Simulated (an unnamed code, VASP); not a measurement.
# The cost of calculations on GaP

The system is a crystal of composition GaP. A run at the G₀W₀+BSE@PBE level (2 atoms, 8×8×8 k mesh) needed 19 min in VASP, with 4 MPI ranks on an Intel Xeon Platinum 8259CL (Cascade Lake).

Cell: 2 atoms, space group F-43m, edges of 3.854 Å, angles of 60°, 20.24 Å³ per atom. Single points, computed with VASP 6.6.1. Settings: no spin polarisation.

| Method | Basis | k mesh | Gap (eV) | Lowest direct exciton (eV) | Pressure (GPa) | Wall time | Hardware | Notes |
| --- | --- | --- | --- | --- | --- | --- | --- | --- |
| PBE | PAW (Ga_d, P), 520 eV | 4×4×4 | 1.63 | – | 2.9 | 6.6 s | 1 MPI rank, AMD EPYC 7R13 (Zen 3) |  |
| r²SCAN | PAW (Ga_d, P), 550 eV | 4×4×4 | 1.88 | – | 0.4 | 37 s | 1 MPI rank, Intel Xeon Platinum 8259CL (Cascade Lake) |  |
| HF | PAW (Ga_d, P), 520 eV | 4×4×4 | 7.87 | – | 5.2 | 15 min | 1 MPI rank, AMD EPYC 7R43 (Zen 3) |  |
| B3LYP | PAW (Ga_d, P), 520 eV | 4×4×4 | 2.94 | – | 4.1 | 5.9 min | 1 MPI rank, AMD EPYC 7R13 (Zen 3) |  |
| B3LYP | PAW (Ga_d, P), 400 eV | 6×6×6 | 2.89 | – | 3.5 | 14 min | 1 MPI rank, Intel Xeon | also fields on a grid |
| HSE06 | PAW (Ga_d, P), 520 eV | 4×4×4 | 2.31 | – | 1.0 | 3.4 min | 1 MPI rank, Intel Xeon 6975P-C (Granite Rapids) |  |
| PBE0 | PAW (Ga_d, P), 520 eV | 4×4×4 | 3.04 | – | 0.7 | 6.0 min | 1 MPI rank, AMD EPYC 7R13 (Zen 3) | also fields on a grid |
| G₀W₀@PBE | PAW (Ga_d_GW, P_GW), 500 eV | 4×4×4 | 2.17 | – | – | 81 s | 4 MPI ranks, AMD EPYC 9R45 (Zen 5) | 269 bands; screening to 200 eV; PRECFOCK = Fast |
| evGW₀@HSE06 | PAW (Ga_d_GW, P_GW), 500 eV | 4×4×4 | 2.46 | – | – | 14 min | 4 MPI ranks, Intel Xeon Platinum 8375C (Ice Lake) | 192 bands; screening to 160 eV; 4 iterations; PRECFOCK = Fast |
| evGW₀@r²SCAN | PAW (Ga_d_GW, P_GW), 500 eV | 4×4×4 | 2.36 | – | – | 6.1 min | 4 MPI ranks, Intel Xeon Platinum 8375C (Ice Lake) | 192 bands; screening to 160 eV; 4 iterations; PRECFOCK = Fast |
| G₀W₀+BSE@PBE | PAW (Ga_d_GW, P_GW), 410 eV | 8×8×8 | 2.09 | 2.63 | – | 19 min | 4 MPI ranks, Intel Xeon Platinum 8259CL (Cascade Lake) | 49 bands; screening to 120 eV; BSE over 3 filled and 4 empty bands; PRECFOCK = Fast in GW |

At the same numerical settings on the same kind of machine, B3LYP (4×4×4 mesh) took about 53 times as long as PBE. No ratio to PBE is drawn for the other higher levels, since the runs differ in hardware or settings. The gap is 1.31 eV wider with B3LYP (4×4×4 mesh) than with PBE. The 2.17 eV of G₀W₀@PBE is a quasiparticle gap; its starting point has 1.63 eV. The exciton of G₀W₀+BSE@PBE is to be compared with that run's direct quasiparticle gap of 2.78 eV. The times of r²SCAN, HF, B3LYP (4×4×4 mesh), B3LYP (6×6×6 mesh), HSE06 and PBE0 include a first step with PBE, which took 9.3 s, 11 s, 5.9 s, 6.5 s, 4.2 s and 6.3 s. Of the 19 min for G₀W₀+BSE@PBE, the GW step itself took 11 min and the BSE step took 7.6 min.

The starting cell is the same as above. Relaxations of cell and atoms, run with the unnamed code. Settings: no spin polarisation.

| Method | Basis | k mesh | Relaxed volume (Å³/atom) | Gap (eV) | Hardware | Notes |
| --- | --- | --- | --- | --- | --- | --- |
| PBE | PAW, 420 eV | 8×8×8 | 20.85 | 1.58 | 8 threads, Intel Xeon at 2.5 GHz (Skylake/Cascade Lake) |  |
| r²SCAN-D4 | PAW, 500 eV | 8×8×8 | 20.01 | 1.88 | 2 threads, Arm Neoverse V1 | also fields on a grid |
| HF | PAW, 420 eV | 4×4×4 | 21.42 | 7.78 | 2 threads, Arm Neoverse V2 | also fields on a grid |
| HSE06 | PAW, 420 eV | 8×8×8 | 20.40 | 2.30 | 8 threads, Intel Xeon at 2.5 GHz (Skylake/Cascade Lake) |  |

No ratio to PBE is drawn for r²SCAN-D4 or HSE06, because of different hardware or settings or possibly different numbers of steps. The cell relaxes to 20.40 Å³ per atom with HSE06, against 20.85 with PBE.

Cell: 2 atoms, space group F-43m, edges of 3.854 Å, angles of 60°, 20.24 Å³ per atom. Single points, computed with the unnamed code.

| Method | Basis | k mesh | Gap (eV) | Pressure (GPa) | Hardware | Notes |
| --- | --- | --- | --- | --- | --- | --- |
| PBE | PAW, 420 eV | 6×6×6 | 1.65 | 2.5 | 1 thread, Arm Neoverse V1 | no spin polarisation; also forces and stress |
| r²SCAN+SOC | fully relativistic PAW, 500 eV | 8×8×8 | 1.87 | 0.0 | 1 × NVIDIA H100 + 2 threads, AMD EPYC 7R13 (Zen 3) | noncollinear spin; also forces, stress and bands on a path |
| HSE06 | PAW, 420 eV | 6×6×6 | 2.29 | 0.7 | 1 × NVIDIA H100 + 2 threads, AMD EPYC 7R13 (Zen 3) | no spin polarisation; also forces, stress, bands on a path and fields on a grid |
| G₀W₀@PBE | PAW, 420 eV | 6×6×6 | 2.21 | – | 1 × NVIDIA H100 + 2 threads, AMD EPYC 7R13 (Zen 3) | 430 empty bands; screening to 260 eV; contour deformation; no spin polarisation |

No ratio to PBE is drawn for r²SCAN+SOC, HSE06 or G₀W₀@PBE, since the runs differ in hardware and settings. The gap is 0.64 eV wider with HSE06 than with PBE. The 2.21 eV of G₀W₀@PBE is a quasiparticle gap; its starting point has 1.65 eV.

Each step of the G₀W₀+BSE@PBE run was launched with `mpirun -np 4 vasp_std > vasp.out`.

Times are wall-clock times, each measured once on a host shared with other jobs, which makes it rough. Gaps are read on the k mesh, which can miss the band edges. Results belong to these settings; their convergence is not shown here.
